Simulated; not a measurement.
# The cost of calculations on NaGa64O96

The system is a supercell of composition NaGa64O96 with a charge of +1 per cell. A run at the HSE06 level (161 atoms, 1×1×1 k mesh) finished in 30 s, on one NVIDIA H100 GPU and 4 threads of an AMD EPYC 7R13 (Zen 3). Every run below took under a minute.

Cell: 161 atoms, edges of 12.456, 12.333 and 11.754 Å, angles of 90°, 103.7° and 90°, 10.90 Å³ per atom. Single points with forces, computed with an electronic-structure code. Settings: no spin polarisation. Each run used one NVIDIA H100 GPU and 4 threads of an AMD EPYC 7R13 (Zen 3).
- PBE (plane waves to 420 eV with PAW (an earlier set); 1×1×1 shifted mesh): 3.7 s; gap 2.82 eV, largest force 0.032 eV/Å
- r²SCAN (plane waves to 500 eV with PAW (an earlier set); 1×1×1 mesh): 4.3 s; gap 2.64 eV, largest force 0.222 eV/Å
- HSE06 (plane waves to 420 eV with PAW (an earlier set); 1×1×1 mesh): 30 s; gap 3.79 eV, largest force 0.281 eV/Å

No ratio to PBE is drawn for r²SCAN or HSE06, since the runs differ in settings.

Each time is the wall time of a single run on a host shared with other jobs, which makes it rough. Other jobs may have used the GPU too. The times of the program are those of a development build of December 2026. Gaps lie between the cell's highest filled and lowest empty level on the k mesh. Results belong to these settings; their convergence is not shown here.
